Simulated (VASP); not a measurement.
# Au in VASP: a series of runs

The runs below take Au through electric field gradients, elastic constants, single point, with pbesol exchange, pbe correlation, PBEsol+U, LDA+U.

Program: VASP 6.6.1. These are calculated values, not measurements. Logs are shortened: lines on timing, memory, paths and dates and some standing lists are left out, and cuts for length are marked.

## 1. The cell of the first run

Symmetry: Fm-3m, No. 225, cubic system. The conventional cell has a = 4.070 Å, b = 4.070 Å, c = 4.070 Å, α = 90.00°, β = 90.00°, γ = 90.00°. Within 3.8 Å of Au (site symmetry m-3m) lie 12 Au at 2.88 Å.

## 2. Electric field gradients, pbesol exchange, pbe correlation

File INCAR:

```
SYSTEM = Au
  PREC = Accurate
  ENCUT = 400
  EDIFF = 1E-8
  ISMEAR = -1
  SIGMA = 0.1
  LREAL = .FALSE.
  LASPH = .TRUE.
  NELM = 120
  ALGO = Normal
  ISIF = 2
  LWAVE = .FALSE.
  LCHARG = .FALSE.
  GGA = LIBXC
  LIBXC1 = GGA_X_PBE_SOL
  LIBXC2 = GGA_C_PBE
  LEFG = .TRUE.
  NBANDS = 12
  GGA_COMPAT = .FALSE.
```

File KPOINTS:

```
regular mesh
0
G
  11 11 11
  0 0 0
```

File POSCAR:

```
Au
1.0
    0.0000000000      2.0350000000      2.0350000000
    2.0350000000      0.0000000000      2.0350000000
    2.0350000000      2.0350000000      0.0000000000
Au
1
Direct
    0.0000000000      0.0000000000      0.0000000000
```

Potentials or basis: VASP PAW PBE potentials, release 64 (Au).

Started as:

```console
> cat potpaw_PBE.64/Au/POTCAR > POTCAR
> mpirun -np 1 vasp_std > vasp.out
```

OUTCAR:

```text
SYSTEM = Au
   PREC = Accurate
   ENCUT = 400
   EDIFF = 1E-8
   ISMEAR = -1
   LREAL = .FALSE.
   LASPH = .TRUE.
   NELM = 120
   ISIF = 2
   GGA = LIBXC

 ion  position               nearest neighbor table
   1  0.000  0.000  0.000-

  LATTYP: Found a face centered cubic cell.
 ALAT       =     4.0700000000

  Lattice vectors:

 A1 = (   0.0000000000,   2.0350000000,   2.0350000000)
 A2 = (   2.0350000000,   0.0000000000,   2.0350000000)
 A3 = (   2.0350000000,   2.0350000000,   0.0000000000)

Analysis of symmetry for initial positions (statically):
=====================================================================
 Subroutine PRICEL returns:
 Original cell was already a primitive cell.

 Routine SETGRP: Setting up the symmetry group for a
 face centered cubic supercell.

 Subroutine GETGRP returns: Found 48 space group operations
 (whereof 48 operations were pure point group operations)
 out of a pool of 48 trial point group operations.

The static configuration has the point symmetry O_h .

Analysis of symmetry for dynamics (positions and initial velocities):
=====================================================================
 Subroutine PRICEL returns:
 Original cell was already a primitive cell.

 Routine SETGRP: Setting up the symmetry group for a
 face centered cubic supercell.

 Subroutine GETGRP returns: Found 48 space group operations
 (whereof 48 operations were pure point group operations)
 out of a pool of 48 trial point group operations.

The dynamic configuration has the point symmetry O_h .

 Subroutine INISYM returns: Found 48 space group operations
 (whereof 48 operations are pure point group operations),
 and found     1 'primitive' translations

----------------------------------------------------------------------------------------

                                     Primitive cell

  volume of cell :      16.8548

  direct lattice vectors                    reciprocal lattice vectors
     0.000000000  2.035000000  2.035000000    -0.245700246  0.245700246  0.245700246
     2.035000000  0.000000000  2.035000000     0.245700246 -0.245700246  0.245700246
     2.035000000  2.035000000  0.000000000     0.245700246  0.245700246 -0.245700246

  length of vectors
     2.877924599  2.877924599  2.877924599     0.425565309  0.425565309  0.425565309

  position of ions in fractional coordinates (direct lattice)
     0.000000000  0.000000000  0.000000000

  ion indices of the primitive-cell ions
   primitive index   ion index
                 1           1

----------------------------------------------------------------------------------------

 KPOINTS: regular mesh

Automatic generation of k-mesh.
 Grid dimensions read from file:
 generate k-points for:   11   11   11

 Generating k-lattice:

  Cartesian coordinates                     Fractional coordinates (reciprocal lattice)
    -0.022336386  0.022336386  0.022336386     0.090909091  0.000000000  0.000000000
     0.022336386 -0.022336386  0.022336386     0.000000000  0.090909091  0.000000000
     0.022336386  0.022336386 -0.022336386     0.000000000  0.000000000  0.090909091

  Length of vectors
     0.038687755  0.038687755  0.038687755

  Shift w.r.t. Gamma in fractional coordinates (k-lattice)
     0.000000000  0.000000000  0.000000000

 Subroutine IBZKPT returns following result:
 ===========================================

 Found     56 irreducible k-points:

 Following reciprocal coordinates:
            Coordinates               Weight
  0.000000  0.000000  0.000000      1.000000
  0.090909  0.000000  0.000000      8.000000
  0.181818  0.000000  0.000000      8.000000
  0.272727  0.000000  0.000000      8.000000
  0.363636  0.000000  0.000000      8.000000
  0.454545  0.000000  0.000000      8.000000
[... 16 lines left out ...]
 -0.272727  0.181818  0.000000     24.000000
 -0.181818  0.181818  0.000000     12.000000
 [... further k-points ...]
   k-points           NKPTS =     56   k-points in BZ     NKDIM =     56   number of bands    NBANDS=     12
   number of dos      NEDOS =    301   number of ions     NIONS =      1
   total plane-waves  NPLWV =   8000
   dimension x,y,z NGX =    20 NGY =   20 NGZ =   20
   dimension x,y,z NGXF=    40 NGYF=   40 NGZF=   40
   ions per type =               1
   NGX,Y,Z   is equivalent  to a cutoff of  11.55, 11.55, 11.55 a.u.
   NGXF,Y,Z  is equivalent  to a cutoff of  23.11, 23.11, 23.11 a.u.
 SYSTEM =  Au
   PREC   = accura    normal or accurate (medium, high low for compatibility)
   ISTART =      0    job   : 0-new  1-cont  2-samecut
   ICHARG =      2    charge: 1-file 2-atom 10-const
   ISPIN  =      1    spin polarized calculation?
   LNONCOLLINEAR =      F non collinear calculations
   LSORBIT =      F    spin-orbit coupling
   LASPH  =      T    aspherical Exc in radial PAW
   ENCUT  =  400.0 eV  29.40 Ry    5.42 a.u.   4.69  4.69  4.69*2*pi/ulx,y,z
   NELM   =    120;   NELMIN=  2; NELMDL= -5     # of ELM steps
   EDIFF  = 0.1E-07   stopping-criterion for ELM
   LREAL  =      F    real-space projection
   EDIFFG = 0.1E-06   stopping-criterion for IOM
   NSW    =      0    number of steps for IOM
   IBRION =     -1    ionic relax: 0-MD 1-quasi-New 2-CG
   NFREE  =      0    steps in history (QN), initial steepest desc. (CG)
   ISIF   =      2    stress and relaxation
   ISYM   =      2    0-nonsym 1-usesym 2-fastsym
   POTIM  = 0.5000    time-step for ionic-motion
   TEBEG  =    0.0;   TEEND  =   0.0 temperature during run
   PSTRESS=    0.0 pullay stress
   NELECT =      11.0000    total number of electrons
   NUPDOWN=      -1.0000    fix difference up-down
   EMIN   =  10.00;   EMAX   =-10.00  energy-range for DOS
   EFERMI =   0.00;   METHOD = LEGACY
   ISMEAR =    -1;   SIGMA  =   0.10  broadening in eV -4-tet -1-fermi 0-gaus
   EFERMI_NEDOS =   21; number of points for ismear=-14 and -15
   IALGO  =     38    algorithm
   IMIX   =      4    mixing-type and parameters
     AMIX     =   0.40;   BMIX     =  1.00
     AMIX_MAG =   1.60;   BMIX_MAG =  1.00
  volume/ion in A,a.u.               =      16.85       113.74
  Fermi-wavevector in a.u.,A,eV,Ry     =   1.420032  2.683470 27.436005  2.016489
  Thomas-Fermi vector in A             =   2.540990
   LORBIT       =      0    0 simple, 1 ext, 2 COOP (PROOUT), +10 PAW based schemes
   GGA     = LIBXC    functional components
   LHFCALC =     F    Hartree Fock is set to
   AEXX    =    0.0000 exact exchange contribution
   IVDW    =     0    specifies the selected vdW correction
   LEPSILON=     F    determine dielectric tensor
   LRPA    =     F    only Hartree local field effects (RPA)
 non-spin polarized calculation
  energy-cutoff  :      400.00
  volume of cell :       16.85
 maximum number of plane-waves:       331
   NGX =  9   NGY =  9   NGZ =  9

 number of electron      10.9999997 magnetization

 Free energy of the ion-electron system (eV)
  ---------------------------------------------------
  ext. energy  EPLUGINS =         0.00000000
  ---------------------------------------------------
  free energy    TOTEN  =        -4.03677219 eV

  energy without entropy =       -4.02963943  energy(sigma->0) =       -4.03320581

 E-fermi :   9.4988     XC(G=0): -12.9752

 val. band max:        9.3542529048   @ k =   0.4545   0.2727   0.0000
 cond. band min:       9.5573776862   @ k =  -0.4545   0.0909   0.0000
 fundamental gap:      0.2031247814
 Fermi energy:         9.4988310754

 k-point     1 :       0.0000    0.0000    0.0000
  band No.  band energies     occupation
      1      -0.5711      2.00000
      2       4.7749      2.00000
      3       4.7749      2.00000
      4       4.7749      2.00000
      5       6.3375      2.00000
      6       6.3375      2.00000
      7      23.8739      0.00000
      8      27.9885      0.00000
      9      27.9885      0.00000
     10      27.9885      0.00000
     11      32.7487      0.00000
     12      37.6591      0.00000

 k-point     2 :       0.0909    0.0000    0.0000
  band No.  band energies     occupation
      1      -0.2823      2.00000
      2       4.6806      2.00000
      3       4.8719      2.00000
      4       4.8719      2.00000
      5       6.2956      2.00000
      6       6.2956      2.00000
      7      24.2021      0.00000
      8      26.3408      0.00000
      9      28.3376      0.00000
     10      28.3376      0.00000
     11      33.6649      0.00000
     12      35.7858      0.00000
[... 316 lines left out ...]
 k-point    24 :      -0.1818    0.1818    0.0000
  band No.  band energies     occupation
      1       2.0347      2.00000
      2       4.1371      2.00000
      3       4.9677      2.00000
      4       5.6672      2.00000
      5       5.7106      2.00000
      6       7.5530      2.00000
      7      20.8591      0.00000
      8      22.8486      0.00000
      9      27.1100      0.00000
     10      28.6264      0.00000
     11      31.3994      0.00000
     12      34.1451      0.00000

 [... further k-points ...]

------------------------ aborting loop because EDIFF is reached ----------------------------------------

  FORCE on cell =-STRESS in cart. coord.  units (eV):
  Direction    XX          YY          ZZ          XY          YZ          ZX
  --------------------------------------------------------------------------------------
  -------------------------------------------------------------------------------------
  Total       -0.1201535     -0.1201535     -0.1201535      0.0000000      0.0000000     -0.0000000
  in kB      -11.4215169    -11.4215169    -11.4215169      0.0000000      0.0000000     -0.0000000
  external PRESSURE =     -11.4215169 kB  Pullay stress =       0.0000000 kB

 VOLUME and BASIS-vectors are now :
 -----------------------------------------------------------------------------
  energy-cutoff  :      400.00
  volume of cell :       16.85
      direct lattice vectors                 reciprocal lattice vectors
     0.000000000  2.035000000  2.035000000    -0.245700246  0.245700246  0.245700246
     2.035000000  0.000000000  2.035000000     0.245700246 -0.245700246  0.245700246
     2.035000000  2.035000000  0.000000000     0.245700246  0.245700246 -0.245700246

 POSITION                                       TOTAL-FORCE (eV/Angst)
 -----------------------------------------------------------------------------------
      0.00000      0.00000      0.00000         0.000000      0.000000      0.000000
 -----------------------------------------------------------------------------------
    total drift:                               -0.000000     -0.000000     -0.000000

  FREE ENERGIE OF THE ION-ELECTRON SYSTEM (eV)
  ---------------------------------------------------
  free  energy   TOTEN  =        -4.0367721941 eV

  energy  without entropy=       -4.0296394278  energy(sigma->0) =       -4.03320581

 Electric field gradients (V/A^2)
---------------------------------------------------------------------
 ion       V_xx      V_yy      V_zz      V_xy      V_xz      V_yz
---------------------------------------------------------------------
   1      -0.000     0.000    -0.000     0.000     0.000     0.000
---------------------------------------------------------------------

 Electric field gradients after diagonalization (V/A^2)
 (convention: |V_zz| > |V_xx| > |V_yy|)
----------------------------------------------------------------------
 ion       V_xx      V_yy      V_zz     asymmetry (V_yy - V_xx)/ V_zz
----------------------------------------------------------------------
   1      -0.000    -0.000     0.001       0.000
----------------------------------------------------------------------

           NMR quadrupolar parameters

 Cq : quadrupolar parameter    Cq=e*Q*V_zz/h
 eta: asymmetry parameters     (V_yy - V_xx)/ V_zz
 Q  : nuclear electric quadrupole moment in mb (millibarn)
----------------------------------------------------------------------
 ion       Cq(MHz)       eta       Q (mb)
----------------------------------------------------------------------
   1       0.000       0.000       1.000
----------------------------------------------------------------------
```

It took 6.6 s on 1 thread of AMD EPYC 9R45 (Zen 5), shared host; peak memory 0.09 GiB.

Results:

```
Free energy                             : -4.0368 eV
Pressure                                : -1.1 GPa
Band gap on the k mesh                  : zero (an odd number of electrons rules out a gap without spin polarisation)
Largest electric field gradient by atom : zero within the noise of the run
```

Caveat: the PAW data sets were made with another functional, which shifts forces and pressure a little; spin-orbit coupling is left out, which moves the levels of the heavy elements.

## 3. Elastic constants, PBEsol+U

File INCAR:

```
ALGO     = Normal         # electronic algorithm
EDIFF    = 1E-8           # SCF threshold, eV
ENCUT    = 500            # plane-wave cutoff, eV
GGA      = PS             # functional
GGA_COMPAT= F            
IBRION   = 6              # ionic algorithm
ISIF     = 3              # what is computed and relaxed
ISMEAR   = -1             # smearing method
LASPH    = T              # aspherical terms in the spheres
LCHARG   = F              # write CHGCAR
LDAU     = T              # DFT+U
LDAUJ    = 0            
LDAUL    = 2              # shell
LDAUPRINT= 1            
LDAUTYPE = 2            
LDAUU    = 6              # U, eV
LMAXMIX  = 4              # l up to which the mixer works
LREAL    = F              # projectors in reciprocal space
LWAVE    = F              # write WAVECAR
NBANDS   = 12             # bands
NELM     = 200            # most SCF steps
NFREE    = 2            
NSW      = 1              # ionic steps
POTIM    = 0.015          # step
PREC     = Accurate       # precision mode
SIGMA    = 0.1            # smearing width, eV
```

File KPOINTS:

```
k-points
0
Gamma
  14 14 14
```

POSCAR is that of step 2.

Potentials or basis: VASP PAW PBE potentials, release 64 (Au).

Started as:

```console
> cat potpaw_PBE.64/Au/POTCAR > POTCAR
> mpirun -np 1 vasp_std > vasp.out
```

It took 4.8 min on 1 thread of Intel Xeon 6975P-C (Granite Rapids), shared host; peak memory 0.36 GiB.

It converged, with:

```yaml
Elastic_constants_C11_C12_C44: 157, 126, 34 GPa
Voigt_bulk_modulus: 136 GPa
```

Elastic tensor in Voigt notation (GPa, in the Cartesian axes of the cell as first typed):
```
157 126 126   0   0   0
126 157 126   0   0   0
126 126 157   0   0   0
  0   0   0  34   0   0
  0   0   0   0  34   0
  0   0   0   0   0  34
```

Eigenvalues of the final occupation matrices:
```
    site  spin  trace               eigenvalues
site 1 d     1   4.56  0.91 0.91 0.91 0.92 0.92
site 1 d     2   4.56  0.91 0.91 0.91 0.92 0.92
```

Clamped-ion elastic tensor (GPa):
```
157 126 126   0   0   0
126 157 126   0   0   0
126 126 157   0   0   0
  0   0   0  34   0   0
  0   0   0   0  34   0
  0   0   0   0   0  34
```

Note on the elastic constants: the cell is under a tension of 2.7 GPa (a pressure of −2.7 GPa), the mean of the first three numbers on OUTCAR's first "in kB" line. That line isn't among those quoted here. With IBRION = 6, VASP's tables follow a convention in which the nine constants of the upper-left block (C11, C12, …, C33) lack the cell's pressure, while stability, moduli and sound speeds follow from the slopes of stress against strain, which include it. So 2.7 GPa was taken from those nine, and the others, such as C44, are unchanged. That makes C11 157 GPa in place of 160, and the Voigt bulk modulus 136 GPa in place of 139.

Caveat: the cell is under stress, which shifts elastic constants; the PAW data sets were made with another functional, which shifts forces and pressure a little; spin-orbit coupling is left out, which moves the levels of the heavy elements; the U is typed as a test and isn't derived for this compound.

(Part 1 of 2 ends here.)
